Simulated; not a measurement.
# The cost of calculations on C47H27F3O

C47H27F3O has 78 atoms, and is taken here with a charge of +1 and with spin multiplicity 2. A run at the PBE0-D4/def2-SVP level (849 basis functions) finished in 26 s, on one NVIDIA H100 GPU and 5 threads of an AMD EPYC 7R13 (Zen 3).

Neighbour distances: C–F 1.31 to 1.35 Å, C–O 1.35 to 1.41 Å, C–C 1.23 to 1.48 Å, C–H 1.09 to 1.11 Å. Single points, run with an electronic-structure code. Settings: def2-SVP (849 functions); unrestricted; no search from other starts; density fitting. Hardware for each run: one NVIDIA H100 GPU and 5 threads of an AMD EPYC 7R13 (Zen 3).

| Method | Energy (hartree) | Wall time | Notes |
| --- | --- | --- | --- |
| PBE-D4 | −2177.47570 | 18 s | started from an earlier run |
| PBE0-D4 | −2177.57276 | 26 s |  |

No ratio is drawn from the two times, since the runs differ in settings.

The PBE0-D4 run was launched with `dft run in.yaml --threads 5 --pin off --events-out ev --progress --plain --max-ram 66560MiB --backend cuda --devices 0, --max-vram 37GiB`.

Times are wall-clock times, each measured once on a host shared with other jobs, which makes it rough. Other jobs may have used the GPU too. The times of the program are those of a development build of December 2026. Results belong to these settings; their convergence is not shown here.
